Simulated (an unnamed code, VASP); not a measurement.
# LuAlN2 at 5 levels of theory: results, times and hardware

The system is a crystal of composition LuAlN2. A run at the G₀W₀@PBE level (4 atoms, 4×4×4 k mesh) finished in 32 min in VASP, with 1 MPI rank on an Intel Xeon.

Cell: 4 atoms, space group R-3m, edges of 5.377 Å, angles of 34°, 10.81 Å³ per atom. Single points, run with VASP 6.6.1. Settings: no spin polarisation.

| Method | Basis | k mesh | Gap (eV) | Pressure (GPa) | Largest force (eV/Å) | Wall time | Hardware | Notes |
| --- | --- | --- | --- | --- | --- | --- | --- | --- |
| PBE | PAW (Al, Lu, N), 520 eV | 10×10×10 | 0.62 | 5.0 | 0.125 | 8.0 min | 1 MPI rank, Intel Xeon Platinum 8259CL (Cascade Lake) | also forces and stress |
| r²SCAN | PAW (Al, Lu, N), 520 eV | 10×10×10 | 1.05 | 0.9 | 0.126 | 27 min | 1 MPI rank, Intel Xeon Platinum 8259CL (Cascade Lake) | also forces and stress |
| HSE06 | PAW (Al, Lu, N), 520 eV | 6×6×6 | 1.76 | 1.5 | 0.132 | 2.2 h | 4 MPI ranks, Intel Xeon 6975P-C (Granite Rapids) | also forces, stress and fields on a grid |
| G₀W₀@PBE | PAW (Al_GW, Lu, N_GW), 500 eV | 4×4×4 | 1.53 | – | – | 32 min | 1 MPI rank, Intel Xeon | 199 bands; screening to 150 eV; PRECFOCK = Fast |
| G₀W₀@r²SCAN | PAW (Al_GW, Lu, N_GW), 500 eV | 4×4×4 | 1.70 | – | – | 21 min | 1 MPI rank, AMD EPYC (Zen 5) | 76 bands; screening to 200 eV; PRECFOCK = Fast |

On like hardware and at like settings, r²SCAN took about 3.4 times as long as PBE. No ratio to PBE is drawn for HSE06, G₀W₀@PBE or G₀W₀@r²SCAN, since the runs differ in hardware and settings. The gap is 0.43 eV wider with r²SCAN than with PBE. The 1.53 eV of G₀W₀@PBE is a quasiparticle gap; its starting point has 0.60 eV. The times of r²SCAN and HSE06 include a first step with PBE, which took 5.7 min and 17 s. Of the 21 min for G₀W₀@r²SCAN, the GW step itself took 15 min.

The cell is the same as above. Single points with forces and stress, computed with the unnamed code. Settings: no spin polarisation.

| Method | Basis | k mesh | Gap (eV) | Pressure (GPa) | Largest force (eV/Å) | Hardware | Notes |
| --- | --- | --- | --- | --- | --- | --- | --- |
| PBE | PAW, 420 eV | 10×10×10 | 0.62 | 4.2 | 0.048 | 2 threads, Arm Neoverse V2 | also bands on a path |
| r²SCAN | PAW, 500 eV | 8×8×8 | 1.04 | 0.0 | 0.000 | 2 threads, Arm Neoverse V2 |  |
| HSE06 | PAW, 420 eV | 6×6×6 | 1.75 | 0.5 | 0.055 | 4 threads, Arm Neoverse V1 | also bands on a path |

No ratio to PBE is drawn for r²SCAN or HSE06, since the runs differ in hardware or settings.

Starting cell: 4 atoms, space group R-3m, edges of 5.405 Å, angles of 34°, 11.03 Å³ per atom. Relaxation of cell and atoms, computed with VASP 6.6.1. Settings: plane waves to 660 eV with PAW (Al, Lu, N); an 8×8×8 k mesh; no spin polarisation. r²SCAN took 98 min with 1 MPI rank on an AMD EPYC (Zen 5). Result: relaxed volume 10.85 Å³/atom, gap 1.04 eV.

The time of r²SCAN includes a first relaxation with PBE, which took 22 min.

Each step of the G₀W₀@PBE run was launched with `mpirun -np 1 vasp_std > vasp.out`.

Each time is the wall time of a single run on a host shared with other jobs, which makes it rough. The unnamed code was a development build of December 2026. Gaps are read on the k mesh, which can miss the band edges. Results belong to these settings; their convergence is not shown here.
